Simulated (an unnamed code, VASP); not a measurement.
# The cost of calculations on K2PdC2

The system is a crystal of composition K2PdC2. A relaxation of cell and atoms at the r²SCAN+rVV10 level (10 atoms, 6×6×6 k mesh) took 1.8 min in the unnamed code, on 4 threads of an Arm Neoverse V1.

Starting cell: 10 atoms, space group Ibam, edges of 6.916 Å, angles of 122.5°, 77.6° and 132.7°, 19.90 Å³ per atom. Relaxation of cell and atoms, run with the unnamed code. Settings: plane waves to 500 eV with PAW; a 6×6×6 k mesh; no spin polarisation. r²SCAN+rVV10 took 1.8 min on 4 threads of an Arm Neoverse V1. Result: relaxed volume 19.94 Å³/atom, no gap.

The cell is the same as at the start above. Single point with forces and stress, computed with VASP 6.6.1. Settings: plane waves to 600 eV with PAW (C, K_sv, Pd); a 6×6×6 k mesh; no spin polarisation; PBEsol. Result: no gap, pressure 0.1 GPa, largest force 0.009 eV/Å.

The r²SCAN+rVV10 run was launched with `dft run input.yaml --threads 4 --pin off --max-ram 4608MiB --backend cpu --events-out ev --progress --plain --runs-dir out`.

Times are wall-clock times, each measured once on a host shared with other jobs, which makes it rough. The times of the unnamed code are those of a development build of December 2026. Results belong to these settings; their convergence is not shown here.
